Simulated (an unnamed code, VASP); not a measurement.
# MoTeS at 4 levels of theory: results, times and hardware

The system is a slab of composition MoTeS. A run at the HSE06 level (3 atoms, 6×6×1 k mesh) finished in 66 s in the unnamed code, on 4 threads of an Arm Neoverse V1.

Cell: 3 atoms, edges of 3.368, 3.368 and 31.053 Å, angles of 90°, 90° and 120°. Single points with forces and stress, run with the unnamed code. Settings: no spin polarisation.

| Method | Basis | k mesh | Gap (eV) | Largest force (eV/Å) | Wall time | Hardware | Notes |
| --- | --- | --- | --- | --- | --- | --- | --- |
| PBE | PAW, 420 eV | 6×6×1 | 0.96 | 0.260 | 1.7 s | 4 threads, Arm Neoverse V1 |  |
| r²SCAN | PAW, 500 eV | 12×12×1 | 1.03 | 0.001 | 9.8 s | 4 threads, Arm Neoverse V2 | also bands on a path |
| HSE06 | PAW, 420 eV | 6×6×1 | 1.42 | 0.340 | 66 s | 4 threads, Arm Neoverse V1 |  |
| HSE06 | PAW, 420 eV | 6×6×1 | 1.42 | 0.340 | 24 s | 1 × NVIDIA H100 + 2 threads, AMD EPYC 7R13 (Zen 3) | also bands on a path and fields on a grid |

At the same numerical settings on the same kind of machine, HSE06 (CPU) took about 39 times as long as PBE. No ratio to PBE is drawn for r²SCAN or HSE06 (GPU), since the runs differ in hardware and settings. The gap is 0.46 eV wider with HSE06 (CPU) than with PBE.

The cell is the same as above. Single points with forces and stress, run with VASP 6.6.1. Settings: a 6×6×1 k mesh; no spin polarisation.

| Method | Basis | Gap (eV) | Largest force (eV/Å) | Hardware |
| --- | --- | --- | --- | --- |
| PBE | PAW (Mo_sv, S, Te), 400 eV | 0.97 | 0.271 | 1 MPI rank, AMD EPYC (Zen 5) |
| r²SCAN | PAW (Mo_sv, S, Te), 440 eV | 1.04 | 0.026 | 1 MPI rank, Intel Xeon Platinum 8481C (Sapphire Rapids) |
| PBE0 | PAW (Mo_sv, S, Te), 400 eV | 2.12 | 0.367 | 1 MPI rank, AMD EPYC (Zen 5) |

From PBE to PBE0 the gap goes from 0.97 to 2.12 eV.

The HSE06 (CPU) run was launched with `dft run input.yaml --threads 4 --pin off --max-ram 4608MiB --backend cpu --events-out ev --progress --plain --runs-dir out`.

Each time is the wall time of a single run on a shared host, where other jobs can slow it. Other jobs may have used the GPU too. The times of the unnamed code are those of a development build of December 2026. Gaps lie between the cell's highest filled and lowest empty level on the k mesh. The results hold for the settings shown, and need not be converged.
